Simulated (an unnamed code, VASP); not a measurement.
KOsF3: results and run times by method

The system is a crystal of composition KOsF3. A run at the r²SCAN level (5 atoms, 8×8×8 k mesh) needed 2.5 min in VASP, with 1 MPI rank on an Intel Xeon Platinum 8488C (Sapphire Rapids).

Cell: 5 atoms, space group Pm-3m, edges of 4.169 Å, angles of 90°, 14.50 Å³ per atom. Single point, run with VASP 6.6.1. Settings: plane waves to 660 eV with PAW (F, K_sv, Os); an 8×8×8 k mesh; no spin polarisation. r²SCAN took 2.5 min with 1 MPI rank on an Intel Xeon Platinum 8488C (Sapphire Rapids). Result: gap 0.53 eV, pressure 4.1 GPa.

The time of r²SCAN includes a first step with PBE, which took 38 s.

Another cell: 5 atoms, space group Pm-3m, edges of 4.218 Å, angles of 90°, 15.01 Å³ per atom. Single point with forces and stress, run with the unnamed code. Settings: plane waves to 420 eV with PAW; a 4×4×4 k mesh; no spin polarisation; LDA. Result: no gap, pressure −5.9 GPa.

Each step of the r²SCAN run was launched with:
    mpirun -np 1 vasp_std > vasp.out

Times are wall-clock times, each measured once on a shared host, where other jobs can slow it. The unnamed code was a development build of December 2026. Gaps are read on the k mesh, which can miss the band edges. The results hold for the settings shown, and need not be converged.
